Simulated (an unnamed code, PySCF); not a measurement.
# The cost of calculations on C5H11AlS

C5H11AlS (SMILES [CH3][Al]1[CH2]CCC[S]1) has 18 atoms, and is taken here as neutral and with spin multiplicity 1. A run at the CCSD(T)/def2-SVP level (161 basis functions) finished in 38 s in the unnamed code, on 4 threads of an Arm Neoverse V2.

Neighbour distances include: Al–S 2.19 Å, C–S 1.87 Å, Al–C 1.96 to 1.97 Å, C–C 1.53 to 1.54 Å. Single points, run with the unnamed code. Hardware for each run: 4 threads of an Arm Neoverse V2.
- MP2 (def2-TZVPP, 393 functions; 15 frozen orbitals): 11 s; energy −836.45448 hartree, correlation energy −1.11741 hartree
- CCSD(T) (def2-SVP, 161 functions; 15 frozen orbitals): 38 s; energy −835.91950 hartree, correlation energy −1.01580 hartree

No ratio is drawn from the two times, since the runs differ in settings.

Another geometry was used too. Neighbour distances include: Al–S 2.22 Å, C–S 1.85 Å, Al–C 1.98 to 2.02 Å, C–C 1.52 to 1.55 Å. NMR calculation, computed with PySCF 2.14.0 (with in-house routines). Settings: pcSseg-1 (188 functions); density fitting; PBE0. Result: mean C shielding 170.1 ppm, mean H shielding 30.38 ppm, HOMO–LUMO gap 5.83 eV.

Another geometry was used too. Neighbour distances include: Al–S 2.21 Å, C–S 1.85 Å, Al–C 1.98 to 2.00 Å, C–C 1.52 to 1.54 Å. Single point, run with the unnamed code. Settings: def2-SVP (161 functions); no search from other starts. r²SCAN-D4 took 2.3 s on 4 threads of an Arm Neoverse V2. Result: energy −837.31231 hartree.

The CCSD(T)/def2-SVP run was launched with `dft run input.yaml --threads 4 --pin off --max-ram 7830MiB --events-out events.jsonl --progress --plain --runs-dir runs`.

Each time is the wall time of a single run on a host shared with other jobs, which makes it rough. The times of the unnamed code are those of a development build of December 2026. Unless noted, its times include a search for a lower state from other starts. Results belong to these settings; their convergence is not shown here.
